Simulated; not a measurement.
# Timings for LiSiHOF: r²SCAN, CCSD(T) and more

LiSiHOF has 5 atoms, and is taken here with a charge of +1 and with spin multiplicity 1. A run at the CCSD(T)/def2-TZVPP level (137 basis functions) needed 8.7 s, on 1 thread of an Intel Xeon 6975P-C (Granite Rapids).

Neighbour distances: Si–O 1.51 Å, Li–F 1.76 Å, Li–O 1.70 Å, F–H 0.94 Å. Single points, computed with an electronic-structure code. Each one ran with 1 thread of an Intel Xeon 6975P-C (Granite Rapids).

| Method | Basis | Energy (hartree) | HOMO–LUMO gap (eV) | Wall time | Notes |
| --- | --- | --- | --- | --- | --- |
| r²SCAN-D4 | def2-SVP (60 functions) | −472.19865 | 5.71 | 0.70 s | no search from other starts |
| HF | STO-3G (25 functions) | −465.38721 | – | 0.08 s |  |

No ratio is drawn from the two times, since the runs differ in settings.

Another geometry was used too. Neighbour distances: Si–O 1.57 Å, Li–F 1.78 Å, Li–O 1.78 Å, F–H 0.94 Å. Single point, run with an electronic-structure code. Settings: def2-TZVPP (137 functions). CCSD(T) (7 frozen orbitals) took 8.7 s on 1 thread of an Intel Xeon 6975P-C (Granite Rapids). Result: energy −471.91420 hartree, correlation energy −0.66058 hartree.

The CCSD(T)/def2-TZVPP run was launched with `dft run input.yaml --threads 1 --pin off --max-ram 2610MiB --events-out events.jsonl --progress --plain --runs-dir runs`.

Each time is the wall time of a single run on a host shared with other jobs, which makes it rough. The program was a development build of December 2026, and later builds may differ in speed. Unless noted, its times include a search for a lower state from other starts. Results belong to these settings; their convergence is not shown here.
